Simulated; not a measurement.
# CH3OSi: results and run times by method

CH3OSi has 6 atoms, and is taken here as neutral and with spin multiplicity 2. A run at the CCSD(T)/def2-TZVPP level (146 basis functions) finished in 56 s, on 2 threads of an Arm Neoverse V1.

Neighbour distances: Si–C 1.74 Å, C–O 1.63 Å, Si–H 1.52 Å, O–H 0.97 Å. Single points, computed with an electronic-structure code. Settings: def2-TZVPP (146 functions); unrestricted. Each run used 2 threads of an Arm Neoverse V1.

| Method | Energy (hartree) | Correlation energy (hartree) | Wall time | Notes |
| --- | --- | --- | --- | --- |
| PBE-D4 | −404.18693 | – | 2.6 s |  |
| r²SCAN-D4 | −404.37089 | – | 7.5 s |  |
| B3LYP-D4 | −404.48651 | – | 3.8 s |  |
| PBE0-D4 | −404.20574 | – | 4.4 s |  |
| ωB97M-V | −404.38958 | – | 22 s |  |
| CCSD(T) | −403.79268 | −0.55098 | 56 s | 7 frozen orbitals |

No ratio to PBE-D4 is drawn for the higher levels, because of different settings or searches for a lower state. ⟨S²⟩ of the unrestricted determinant reaches 1.01, against 0.75 for a pure spin state. The T1 diagnostic reaches 0.051, so coupled cluster is less dependable here than usual.

The CCSD(T) run was launched with `dft run in.yaml --threads 2 --pin off --events-out ev --progress --plain --max-ram 4352MiB`.

Times are wall-clock times, each measured once on a shared host, where other jobs can slow it. The times of the program are those of a development build of December 2026. Unless noted, its times include a search for a lower state from other starts. Results belong to these settings; their convergence is not shown here.
